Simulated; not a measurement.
# Timings for In64P63F: PBE, HSE06 and more

The system is a supercell of composition In64P63F with a charge of +1 per cell. A run at the HSE06 level (128 atoms, 1×1×1 shifted k mesh) finished in 5.3 min, on one NVIDIA H100 GPU and 4 threads of an AMD EPYC 7R13 (Zen 3), building on an earlier run. Every run below took under ten minutes.

Cell: 128 atoms, edges of 16.711 Å, angles of 60°, 25.78 Å³ per atom. Single points with forces, run with an electronic-structure code. Settings: spin-polarised; total moment held. Each one ran with one NVIDIA H100 GPU and 4 threads of an AMD EPYC 7R13 (Zen 3).

| Method | Basis | k mesh | Gap (eV) | Largest force (eV/Å) | Net moment (μB) | Wall time | Notes |
| --- | --- | --- | --- | --- | --- | --- | --- |
| PBE | PAW (an earlier set), 420 eV | 2×2×2 shifted | none | 0.102 | 1.00 | 1.8 min | started from an earlier run; also populations, field gradients and analysis of states |
| r²SCAN | PAW (an earlier set), 500 eV | 2×2×2 shifted | 0.05 | 0.257 | 1.00 | 81 s |  |
| HSE06 | PAW (an earlier set), 420 eV | 1×1×1 shifted | 0.52 | 0.234 | 1.00 | 5.3 min | started from an earlier run; also populations, field gradients and analysis of states |

No ratio to PBE is drawn for r²SCAN or HSE06, since the runs differ in settings. At one k point in this cell, the results of HSE06 may be off.

Times are wall-clock times, each measured once on a shared host, where other jobs can slow it. Other jobs may have used the GPU too. The program was a development build of December 2026, and later builds may differ in speed. With spin, its times can include a search for a lower state. Gaps lie between the cell's highest filled and lowest empty level on the k mesh. Results belong to these settings; their convergence is not shown here.
